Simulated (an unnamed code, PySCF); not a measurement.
# C2H8FNSi2 at 4 levels of theory: results, times and hardware

C2H8FNSi2 (SMILES C=CN([SiH3])[SiH2]F) has 14 atoms, and is taken here as neutral and with spin multiplicity 1. A run at the CCSD(T)/def2-SVP level (132 basis functions) needed 38 s in the unnamed code, on 2 threads of an Intel Xeon at 2.5 GHz (Skylake/Cascade Lake).

Neighbour distances include: Si–F 1.64 Å, Si–N 1.76 to 1.78 Å, C–N 1.42 Å, C–C 1.35 Å. Single points, computed with the unnamed code. Each run used 2 threads of an Intel Xeon at 2.5 GHz (Skylake/Cascade Lake).

| Method | Basis | Energy (hartree) | Correlation energy (hartree) | Wall time | Notes |
| --- | --- | --- | --- | --- | --- |
| MP2 | def2-TZVPP (320 functions) | −813.38698 | −1.03389 | 26 s | 14 frozen orbitals |
| CCSD(T) | def2-SVP (132 functions) | −812.76957 | −0.90804 | 38 s | 14 frozen orbitals |

No ratio is drawn from the two times, since the runs differ in settings.

Another geometry was used too. Neighbour distances include: Si–F 1.60 Å, Si–N 1.73 to 1.76 Å, C–N 1.39 Å, C–C 1.32 Å. NMR calculation with field gradients, computed with PySCF 2.14.0 (with in-house routines). Settings: pcSseg-1 (156 functions); density fitting; PBE0. Result: mean C shielding 69.2 ppm, mean H shielding 26.73 ppm, HOMO–LUMO gap 6.82 eV.

Neighbour distances include: Si–F 1.60 Å, Si–N 1.73 to 1.76 Å, C–N 1.39 Å, C–C 1.32 Å. Single point, computed with the unnamed code. Settings: def2-SVP (132 functions); no search from other starts. r²SCAN-D4 took 5.7 s on 2 threads of an Intel Xeon at 2.5 GHz (Skylake/Cascade Lake). Result: energy −814.13157 hartree, HOMO–LUMO gap 5.42 eV.

The CCSD(T)/def2-SVP run was launched with `dft run input.yaml --threads 2 --pin off --max-ram 5220MiB --events-out events.jsonl --progress --plain --runs-dir runs`.

Each time is the wall time of a single run on a host shared with other jobs, which makes it rough. The unnamed code was a development build of December 2026, and later builds may differ in speed. Unless noted, its times include a search for a lower state from other starts. Results belong to these settings; their convergence is not shown here.
